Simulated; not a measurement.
C3H7NSn: results and run times by method

C3H7NSn (SMILES [CH3][SnH]([CH3])[C]#N) has 12 atoms, and is taken here as neutral and with spin multiplicity 1. A run at the CCSD(T)/def2-TZVPP level (272 basis functions) finished in 4.8 min, on 4 threads of an Arm Neoverse V2.

Neighbour distances: Sn–C 2.13 Å, C–N 1.15 Å, Sn–H 1.71 Å, C–H 1.09 Å. Single points, computed with an electronic-structure code. Settings: core potential. Hardware for each run: 4 threads of an Arm Neoverse V2.

Method     Basis                       Energy (hartree)  Correlation energy (hartree)  HOMO–LUMO gap (eV)  Dipole (D)  Wall time  Notes
BLYP-D4    def2-TZVPP (272 functions)  −387.52302        –                             6.38                –           2.5 s
revPBE-D4  def2-TZVPP (272 functions)  −387.65271        –                             6.49                –           2.0 s
B97M-V     def2-TZVPP (272 functions)  −387.63002        –                             6.90                –           9.0 s
r²SCAN-D4  def2-TZVPP (272 functions)  −387.60988        –                             6.99                4.95        4.5 s      also forces
BHLYP-D4   def2-TZVPP (272 functions)  −387.46584        –                             10.25               –           3.1 s
HSE06-D4   def2-TZVPP (272 functions)  −387.41916        –                             7.74                –           3.2 s
PBE0-D4    def2-TZVPP (272 functions)  −387.43154        –                             8.50                –           3.0 s
PBE-QIDH   def2-TZVPP (272 functions)  −387.20748        –                             –                   –           6.0 s      8 frozen orbitals
MP2        def2-QZVPP (520 functions)  −386.83152        −1.28194                      –                   –           23 s       8 frozen orbitals
RPA@PBE    def2-TZVPP (272 functions)  −387.08761        −1.60414                      –                   –           6.0 s      8 frozen orbitals
CCSD(T)    def2-TZVPP (272 functions)  −386.63535        −1.09502                      –                   –           4.8 min    8 frozen orbitals

With matching settings and hardware, PBE-QIDH/def2-TZVPP took about 2.4 times as long as BLYP-D4/def2-TZVPP, RPA@PBE/def2-TZVPP about 2.4 times and CCSD(T)/def2-TZVPP about 120 times. No ratio to BLYP-D4/def2-TZVPP is drawn for r²SCAN-D4/def2-TZVPP or MP2/def2-QZVPP, since the runs differ in settings.

The CCSD(T)/def2-TZVPP run was launched with:
    dft run in.yaml --threads 4 --pin off --events-out ev --progress --plain --max-ram 10444MiB

Each time is the wall time of a single run on a shared host, where other jobs can slow it. The program was a development build of December 2026, and later builds may differ in speed. Unless noted, its times include a search for a lower state from other starts. The results hold for the settings shown, and need not be converged.
